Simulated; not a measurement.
# GaSi40H24O8Cl3 at 4 levels of theory: results, times and hardware

The system is a slab of composition GaSi40H24O8Cl3. A run at the HSE06-D3(BJ) level (76 atoms, 1×1×1 k mesh) took 19 s, on one NVIDIA H100 GPU and 4 threads of an AMD EPYC 7R13 (Zen 3).

Cell: 76 atoms, edges of 10.862, 10.862 and 24.070 Å, angles of 90°. Single points, run with an electronic-structure code. Settings: a 1×1×1 k mesh; no spin polarisation. Hardware for each run: one NVIDIA H100 GPU and 4 threads of an AMD EPYC 7R13 (Zen 3).

| Method | Basis | Gap (eV) | Largest force (eV/Å) | Wall time | Notes |
| --- | --- | --- | --- | --- | --- |
| PBE-D3(BJ) | PAW, 420 eV | 1.26 | 0.384 | 3.5 s | also forces |
| PBEsol | PAW, 420 eV | 1.16 | 0.346 | 4.2 s | also forces |
| r²SCAN+rVV10 | PAW, 500 eV | 1.49 | 0.504 | 15 s | also forces |
| HSE06-D3(BJ) | PAW, 420 eV | 2.01 | – | 19 s |  |

No ratio to PBE-D3(BJ) is drawn for r²SCAN+rVV10 or HSE06-D3(BJ), since the runs differ in settings. The gap is 0.75 eV wider with HSE06-D3(BJ) than with PBE-D3(BJ).

Each time is the wall time of a single run on a host shared with other jobs, which makes it rough. Other jobs may have used the GPU too. The program was a development build of December 2026, and later builds may differ in speed. Gaps lie between the cell's highest filled and lowest empty level on the k mesh. Results belong to these settings; their convergence is not shown here.
